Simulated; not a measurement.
# What PBE0 and CCSD(T) cost for CH6AlGaSn

CH6AlGaSn has 10 atoms, and is taken here as neutral and with spin multiplicity 1. A run at the CCSD(T)/def2-SVP level (120 basis functions) took 27 s, on 2 threads of an Arm Neoverse V1. Every run below took under a minute.

Neighbour distances include: Ga–Sn 2.79 Å, Al–Sn 2.94 Å, Ga–Al 2.70 Å, Al–C 1.96 Å. Single points, run with an electronic-structure code. Settings: core potential. Each one ran with 2 threads of an Arm Neoverse V1.

| Method | Basis | Energy (hartree) | Correlation energy (hartree) | HOMO–LUMO gap (eV) | Dipole (D) | Wall time | Notes |
| --- | --- | --- | --- | --- | --- | --- | --- |
| PBE0 | def2-TZVPD (244 functions) | −2422.90692 | – | 2.82 | 0.94 | 17 s | also forces |
| MP2 | def2-TZVPP (255 functions) | −2420.69750 | −0.81938 | – | – | 14 s | 19 frozen orbitals |
| CCSD(T) | def2-SVP (120 functions) | −2420.09138 | −0.60075 | – | – | 27 s | 19 frozen orbitals |

No ratio to PBE0/def2-TZVPD is drawn for MP2/def2-TZVPP or CCSD(T)/def2-SVP, since the runs differ in settings.

The CCSD(T)/def2-SVP run was launched with `dft run input.yaml --threads 2 --pin off --max-ram 4350MiB --events-out events.jsonl --progress --plain --runs-dir runs`.

Each time is the wall time of a single run on a host shared with other jobs, which makes it rough. The program was a development build of December 2026, and later builds may differ in speed. Unless noted, its times include a search for a lower state from other starts. Results belong to these settings; their convergence is not shown here.
